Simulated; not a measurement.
# Timings for C2HOS: PBE, CCSD(T) and more

C2HOS has 5 atoms, and is taken here as neutral and with spin multiplicity 2. A run at the CCSD(T)/def2-TZVPP level (149 basis functions) needed 39 s, on 2 threads of an Intel Xeon Platinum 8259CL (Cascade Lake). Every run below took under a minute.

Neighbour distances: C–S 1.74 Å, C–O 1.18 to 1.38 Å, S–H 1.34 Å. Single points, computed with an electronic-structure code. Settings: def2-TZVPP (149 functions); unrestricted. Each one ran with 2 threads of an Intel Xeon Platinum 8259CL (Cascade Lake).
- PBE-D4: 4.5 s; energy −549.74225 hartree
- r²SCAN-D4: 4.5 s; energy −549.96894 hartree
- B3LYP-D4: 4.0 s; energy −550.09609 hartree
- PBE0-D4: 3.8 s; energy −549.75817 hartree
- ωB97M-V: 9.5 s; energy −549.99983 hartree
- CCSD(T) (8 frozen orbitals): 39 s; energy −549.29317 hartree, correlation energy −0.73916 hartree

No ratio to PBE-D4 is drawn for the higher levels, because of different settings or searches for a lower state.

The CCSD(T) run was launched with `dft run in.yaml --threads 2 --pin off --events-out ev --progress --plain --max-ram 4352MiB`.

Each time is the wall time of a single run on a host shared with other jobs, which makes it rough. The times of the program are those of a development build of December 2026. Unless noted, its times include a search for a lower state from other starts. The results hold for the settings shown, and need not be converged.
